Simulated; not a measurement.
# Ag16B: results and run times by method

The system is a supercell of composition Ag16B. A run at the r²SCAN level (17 atoms, 3×3×3 k mesh) finished in 15 s, on 8 threads of an Intel Xeon 6975P-C (Granite Rapids).

Cell: 17 atoms, edges of 7.186 Å, angles of 109.5°, 16.80 Å³ per atom. Single points with forces, run with an electronic-structure code. Settings: no spin polarisation. Hardware for each run: 8 threads of an Intel Xeon 6975P-C (Granite Rapids).
- PBE (plane waves to 420 eV with PAW (an earlier set); 6×6×6 mesh): 57 s; no gap, largest force 0.009 eV/Å
- r²SCAN (plane waves to 500 eV with PAW (an earlier set); 3×3×3 mesh): 15 s; no gap, largest force 0.106 eV/Å

No ratio is drawn from the two times, since the runs differ in settings.

The r²SCAN run was launched with `dft run input.yaml --threads 8 --pin off --max-ram 18841MiB --backend cpu --events-out ev --progress --plain --runs-dir out`.

Each time is the wall time of a single run on a host shared with other jobs, which makes it rough. The program was a development build of December 2026, and later builds may differ in speed. Results belong to these settings; their convergence is not shown here.
